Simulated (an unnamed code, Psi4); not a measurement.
# How long does CCSD(T) take for CHI3?

CHI3 has 5 atoms, and is taken here with a charge of +1 and with spin multiplicity 2. A run at the CCSD(T)/def2-SVP level (97 basis functions) needed 8.8 min in the unnamed code, on 1 thread of an Arm Neoverse V1. Every run below took under ten minutes.

Neighbour distances: C–I 2.13 Å, C–H 1.08 Å. Single points, run with the unnamed code. Settings: def2-SVP (97 functions); unrestricted; core potential. Hardware for each run: 1 thread of an Arm Neoverse V1.

| Method | Energy (hartree) | Correlation energy (hartree) | Wall time | Notes |
| --- | --- | --- | --- | --- |
| PBE | −931.35247 | – | 30 s |  |
| revPBE | −931.55169 | – | 30 s |  |
| r²SCAN | −931.74950 | – | 76 s |  |
| HF | −928.00588 | – | 47 s |  |
| B3LYP | −931.70367 | – | 59 s |  |
| HSE06 | −931.40780 | – | 64 s |  |
| PBE0 | −931.41329 | – | 57 s |  |
| B2PLYP | −930.53105 | – | 71 s | 13 frozen orbitals |
| MP2 | −928.49158 | −0.48570 | 58 s | 13 frozen orbitals |
| RPA@PBE | −928.75419 | −0.79677 | 65 s | 13 frozen orbitals |
| CCSD(T) | −928.54603 | −0.54015 | 8.8 min | 13 frozen orbitals |

No ratio to PBE is drawn for the higher levels, because of different settings or searches for a lower state. MP2 gives 90 % of the correlation energy of CCSD(T). The T1 diagnostic reaches 0.053, so coupled cluster is less dependable here than usual.

The geometry is the same as above. Single points, run with Psi4 1.11. Settings: def2-SVP (97 functions); unrestricted; core potential.

| Method | Energy (hartree) | Correlation energy (hartree) | Notes |
| --- | --- | --- | --- |
| revPBE | −931.55169 | – |  |
| r²SCAN | −931.74878 | – | also forces |
| HF | −927.99408 | – |  |
| PBE0 | −931.41329 | – |  |
| B2PLYP | −930.53107 | – | 13 frozen orbitals; density fitting for correlation |
| MP2 | −928.50688 | −0.51280 | 13 frozen orbitals |
| MP3 | −928.52104 | −0.52696 | 13 frozen orbitals |

The CCSD(T) run was launched with `dft run run.yaml --threads 1 --pin off --max-ram 3480MiB --events-out events.jsonl --progress --plain --runs-dir runs`.

Each time is the wall time of a single run on a shared host, where other jobs can slow it. The unnamed code was a development build of December 2026, and later builds may differ in speed. Unless noted, its times include a search for a lower state from other starts. The results hold for the settings shown, and need not be converged.
